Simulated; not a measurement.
# C3H4FNO: results and run times by method

C3H4FNO has 10 atoms, and is taken here as neutral and with spin multiplicity 1. A run at the CCSD(T)/def2-TZVPP level (242 basis functions) finished in 2.9 min, on 4 threads of an Arm Neoverse V2. Every run below took under five minutes.

Neighbour distances include: C–F 1.30 Å, C–O 1.21 Å, C–N 1.44 Å, C–C 1.49 to 1.51 Å. Single points, computed with an electronic-structure code. Hardware for each run: 4 threads of an Arm Neoverse V2.

| Method | Basis | Energy (hartree) | Correlation energy (hartree) | HOMO–LUMO gap (eV) | Dipole (D) | Wall time | Notes |
| --- | --- | --- | --- | --- | --- | --- | --- |
| PBE-D4 | def2-TZVPP (242 functions) | −346.17381 | – | 1.56 | 2.00 | 1.9 s | also forces |
| r²SCAN-D4 | def2-TZVPP (242 functions) | −346.37197 | – | 2.07 | 2.00 | 3.6 s | also forces |
| PBE0-D4 | def2-TZVPP (242 functions) | −346.17319 | – | 4.16 | – | 2.0 s |  |
| ωB97M-V | def2-TZVPP (242 functions) | −346.44110 | – | 8.92 | 1.88 | 9.0 s | also forces |
| ωB97X-V | def2-TZVPP (242 functions) | −346.43789 | – | 9.11 | – | 5.5 s |  |
| B2PLYP | def2-TZVPP (242 functions) | −346.30143 | – | – | – | 4.3 s | 6 frozen orbitals |
| MP2 | def2-QZVPP (462 functions) | −345.93401 | −1.22452 | – | – | 23 s | 6 frozen orbitals |
| CCSD(T) | def2-TZVPP (242 functions) | −345.90959 | −1.21558 | – | – | 2.9 min | 6 frozen orbitals |

With matching settings and hardware, r²SCAN-D4/def2-TZVPP took about 1.9 times as long as PBE-D4/def2-TZVPP, and ωB97M-V/def2-TZVPP about 4.6 times. No ratio to PBE-D4/def2-TZVPP is drawn for the other higher levels, since the runs differ in settings.

The CCSD(T)/def2-TZVPP run was launched with `dft run in.yaml --threads 4 --pin off --events-out ev --progress --plain --max-ram 10444MiB`.

Each time is the wall time of a single run on a host shared with other jobs, which makes it rough. The program was a development build of December 2026, and later builds may differ in speed. Unless noted, its times include a search for a lower state from other starts. The results hold for the settings shown, and need not be converged.
